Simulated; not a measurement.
Timings for C2H3BO2: LDA, CCSD(T) and more

C2H3BO2 (SMILES B1OC=CO1) has 8 atoms, and is taken here as neutral and with spin multiplicity 1. A run at the CCSD(T)/def2-TZVPP level (197 basis functions) needed 80 s, on 2 threads of an Arm Neoverse V1. Every run below took under five minutes.

Neighbour distances include: C–O 1.37 Å, B–O 1.37 Å, C–C 1.33 Å, C–H 1.08 Å. Single points, run with an electronic-structure code. Each run used 2 threads of an Arm Neoverse V1.

Method     Basis                       Energy (hartree)  Correlation energy (hartree)  HOMO–LUMO gap (eV)  Dipole (D)  Wall time  Notes
LDA        def2-TZVPP (197 functions)  −251.42309        –                             5.46                –           1.3 s
BLYP-D4    def2-TZVPP (197 functions)  −253.42622        –                             5.45                –           2.4 s
B97M-V     def2-TZVPP (197 functions)  −253.44411        –                             5.94                –           9.5 s
r²SCAN-D4  def2-TZVPP (197 functions)  −253.34239        –                             5.94                1.49        4.8 s      also forces
HSE06-D4   def2-TZVPP (197 functions)  −253.17983        –                             6.82                –           3.2 s
LC-ωPBE    def2-TZVPP (197 functions)  −253.30770        –                             12.58               –           2.5 s
PBE0-D4    def2-TZVPP (197 functions)  −253.19259        –                             7.60                –           3.0 s
B2PLYP     def2-TZVPP (197 functions)  −253.28971        –                             –                   –           6.0 s      5 frozen orbitals
MP2        def2-QZVPP (375 functions)  −253.00216        −0.93253                      –                   –           21 s       5 frozen orbitals
RPA@PBE    def2-TZVPP (197 functions)  −253.36157        −1.35831                      –                   –           5.5 s      5 frozen orbitals
CCSD(T)    def2-TZVPP (197 functions)  −252.98272        −0.92480                      –                   –           80 s       5 frozen orbitals

On like hardware and at like settings, B2PLYP/def2-TZVPP took about 4.6 times as long as LDA/def2-TZVPP, RPA@PBE/def2-TZVPP about 4.2 times and CCSD(T)/def2-TZVPP about 61 times. No ratio to LDA/def2-TZVPP is drawn for r²SCAN-D4/def2-TZVPP or MP2/def2-QZVPP, since the runs differ in settings.

The CCSD(T)/def2-TZVPP run was launched with:
    dft run in.yaml --threads 2 --pin off --events-out ev --progress --plain --max-ram 4352MiB

Each time is the wall time of a single run on a host shared with other jobs, which makes it rough. The times of the program are those of a development build of December 2026. Unless noted, its times include a search for a lower state from other starts. The results hold for the settings shown, and need not be converged.
